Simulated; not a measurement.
# What BLYP and CCSD(T) cost for C2H6Cl2Zr

C2H6Cl2Zr (SMILES [CH3][Zr]([CH3])([Cl])[Cl]) has 11 atoms, and is taken here as neutral and with spin multiplicity 1. A run at the CCSD(T)/def2-TZVPP level (286 basis functions) finished in 7.2 min, on 4 threads of an Arm Neoverse V2. Every run below took under ten minutes.

Neighbour distances: Zr–Cl 2.34 Å, Zr–C 2.19 Å, C–H 1.10 Å. Single points, run with an electronic-structure code. Settings: core potential. Each run used 4 threads of an Arm Neoverse V2.

| Method | Basis | Energy (hartree) | Correlation energy (hartree) | HOMO–LUMO gap (eV) | Dipole (D) | Wall time | Notes |
| --- | --- | --- | --- | --- | --- | --- | --- |
| BLYP-D4 | def2-TZVPP (286 functions) | −1047.44097 | – | 4.04 | – | 3.6 s |  |
| revPBE-D4 | def2-TZVPP (286 functions) | −1047.37467 | – | 4.10 | – | 3.1 s |  |
| B97M-V | def2-TZVPP (286 functions) | −1047.28797 | – | 4.71 | – | 14 s |  |
| r²SCAN-D4 | def2-TZVPP (286 functions) | −1047.42498 | – | 4.58 | 1.75 | 8.0 s | also forces |
| HSE06-D4 | def2-TZVPP (286 functions) | −1047.07401 | – | 5.54 | – | 5.5 s |  |
| LC-ωPBE | def2-TZVPP (286 functions) | −1047.21393 | – | 11.47 | – | 3.7 s |  |
| PBE0-D4 | def2-TZVPP (286 functions) | −1047.09617 | – | 6.32 | – | 4.8 s |  |
| PBE-QIDH | def2-TZVPP (286 functions) | −1046.85305 | – | – | – | 8.0 s | 12 frozen orbitals |
| MP2 | def2-QZVPP (515 functions) | −1046.22413 | −1.20072 | – | – | 24 s | 12 frozen orbitals |
| RPA@PBE | def2-TZVPP (286 functions) | −1046.68539 | −1.76653 | – | – | 7.5 s | 12 frozen orbitals |
| CCSD(T) | def2-TZVPP (286 functions) | −1046.18308 | −1.19304 | – | – | 7.2 min | 12 frozen orbitals |

On like hardware and at like settings, PBE-QIDH/def2-TZVPP took about 2.2 times as long as BLYP-D4/def2-TZVPP, RPA@PBE/def2-TZVPP about 2.1 times and CCSD(T)/def2-TZVPP about 120 times. No ratio to BLYP-D4/def2-TZVPP is drawn for r²SCAN-D4/def2-TZVPP or MP2/def2-QZVPP, since the runs differ in settings.

The CCSD(T)/def2-TZVPP run was launched with `dft run in.yaml --threads 4 --pin off --events-out ev --progress --plain --max-ram 11315MiB`.

Each time is the wall time of a single run on a shared host, where other jobs can slow it. The program was a development build of December 2026, and later builds may differ in speed. Unless noted, its times include a search for a lower state from other starts. Results belong to these settings; their convergence is not shown here.
